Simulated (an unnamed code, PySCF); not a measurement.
# What r²SCAN cost for C5H9PS

C5H9PS (SMILES CC#CP(C)(C)=S) has 16 atoms, and is taken here as neutral and with spin multiplicity 1. A TDDFT calculation at the CAM-B3LYP/def2-SVPD level (223 basis functions) finished in PySCF.

Neighbour distances: P–S 1.94 Å, C–P 1.76 to 1.84 Å, C–C 1.21 to 1.44 Å, C–H 1.09 Å. Single points, run with the unnamed code. Each run used 4 threads of an Arm Neoverse V1.
- r²SCAN-D4 (def2-SVP, 151 functions; no search from other starts): 2.1 s; energy −934.92177 hartree
- HF (STO-3G, 52 functions): 0.22 s; energy −922.24297 hartree

No cost ratio is given, since the runs differ in settings.

Neighbour distances: P–S 1.94 Å, C–P 1.76 to 1.84 Å, C–C 1.21 to 1.44 Å, C–H 1.09 Å. TDDFT calculation with polarisability, run with PySCF 2.14.0 (with in-house routines). Settings: def2-SVPD (223 functions); density fitting; CAM-B3LYP (6 singlets). Result: lowest singlet excitation 5.32 eV, HOMO–LUMO gap 8.38 eV.

The r²SCAN-D4/def2-SVP run was launched with `dft run input.yaml --threads 4 --pin off --max-ram 7830MiB --events-out events.jsonl --progress --plain --runs-dir runs`.

Times are wall-clock times, each measured once on a shared host, where other jobs can slow it. The times of the unnamed code are those of a development build of December 2026. Unless noted, its times include a search for a lower state from other starts. The results hold for the settings shown, and need not be converged.
